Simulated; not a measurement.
# C3H4BrNOSi: results and run times by method

C3H4BrNOSi (SMILES [SiH3]c1ncc(Br)o1) has 11 atoms, and is taken here as neutral and with spin multiplicity 1. A run at the CCSD(T)/def2-SVP level (140 basis functions) took 17 s, on 2 threads of an Intel Xeon 6975P-C (Granite Rapids). Every run below took under a minute.

Neighbour distances include: C–Br 1.86 Å, Si–C 1.89 Å, C–O 1.36 to 1.39 Å, C–N 1.31 to 1.38 Å. Single points, computed with an electronic-structure code. Hardware for each run: 2 threads of an Intel Xeon 6975P-C (Granite Rapids).

| Method | Basis | Energy (hartree) | Correlation energy (hartree) | Wall time | Notes |
| --- | --- | --- | --- | --- | --- |
| MP2 | def2-TZVPP (301 functions) | −3107.95370 | −1.29905 | 9.9 s | 19 frozen orbitals |
| CCSD(T) | def2-SVP (140 functions) | −3107.08724 | −1.13541 | 17 s | 19 frozen orbitals |

No ratio is drawn from the two times, since the runs differ in settings.

Another geometry was used too. Neighbour distances include: C–Br 1.86 Å, Si–C 1.88 Å, C–O 1.35 Å, C–N 1.30 to 1.36 Å. Single point, computed with an electronic-structure code. Settings: def2-SVP (140 functions); no search from other starts. r²SCAN-D4 took 1.7 s on 2 threads of an Intel Xeon 6975P-C (Granite Rapids). Result: energy −3109.56418 hartree, HOMO–LUMO gap 4.66 eV.

The CCSD(T)/def2-SVP run was launched with `dft run input.yaml --threads 2 --pin off --max-ram 5220MiB --events-out events.jsonl --progress --plain --runs-dir runs`.

Each time is the wall time of a single run on a shared host, where other jobs can slow it. The times of the program are those of a development build of December 2026. Unless noted, its times include a search for a lower state from other starts. Results belong to these settings; their convergence is not shown here.
